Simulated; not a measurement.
How long does r²SCAN take for Ta2ReOs?

The system is a crystal of composition Ta2ReOs. A relaxation of cell and atoms at the r²SCAN level (4 atoms, 12×12×12 k mesh) took 1.9 min, on 1 thread of an Arm Neoverse V1. Every run below took under five minutes.

Starting cell: 4 atoms, space group Fm-3m, edges of 4.517 Å, angles of 60°, 16.29 Å³ per atom. Relaxations of cell and atoms, computed with an electronic-structure code. Settings: a 12×12×12 k mesh; no spin polarisation.

Method  Basis        Relaxed volume (Å³/atom)  Gap (eV)  Wall time  Hardware
PBE     PAW, 420 eV  16.28                     none      28 s       1 thread, Arm Neoverse V2
r²SCAN  PAW, 500 eV  16.03                     none      1.9 min    1 thread, Arm Neoverse V1

No cost ratio is given, since the runs differ in hardware and settings.

The r²SCAN run was launched with:
    dft run input.yaml --threads 1 --pin off --max-ram 2560MiB --backend cpu --events-out ev --progress --plain --runs-dir out

Each time is the wall time of a single run on a host shared with other jobs, which makes it rough. The times of the program are those of a development build of December 2026. Results belong to these settings; their convergence is not shown here.
